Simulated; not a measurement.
# C2H2FNaZn: results and run times by method

C2H2FNaZn has 7 atoms, and is taken here as neutral and with spin multiplicity 1. A run at the CCSD(T)/def2-SVP level (98 basis functions) took 18 s, on 2 threads of an Arm Neoverse V1. Every run below took under a minute.

Neighbour distances include: Na–Zn 2.75 Å, Zn–F 1.89 Å, Zn–C 1.95 Å, Na–F 2.10 Å. Single points, run with an electronic-structure code. Each one ran with 2 threads of an Arm Neoverse V1.

| Method | Basis | Energy (hartree) | Correlation energy (hartree) | Wall time | Notes |
| --- | --- | --- | --- | --- | --- |
| MP2 | def2-TZVPP (217 functions) | −2117.62271 | −1.59646 | 9.6 s | 9 frozen orbitals |
| CCSD(T) | def2-SVP (98 functions) | −2116.37904 | −0.86526 | 18 s | 9 frozen orbitals |

No ratio is drawn from the two times, since the runs differ in settings.

Another geometry was used too. Neighbour distances include: Na–Zn 2.78 Å, Zn–F 2.15 Å, Zn–C 2.06 Å, Na–F 1.81 Å. Single point, run with an electronic-structure code. Settings: def2-SVP (98 functions); no search from other starts. r²SCAN-D4 took 2.4 s on 2 threads of an Arm Neoverse V1. Result: energy −2118.31595 hartree.

The CCSD(T)/def2-SVP run was launched with `dft run input.yaml --threads 2 --pin off --max-ram 4350MiB --events-out events.jsonl --progress --plain --runs-dir runs`.

Times are wall-clock times, each measured once on a shared host, where other jobs can slow it. The program was a development build of December 2026, and later builds may differ in speed. Unless noted, its times include a search for a lower state from other starts. Results belong to these settings; their convergence is not shown here.
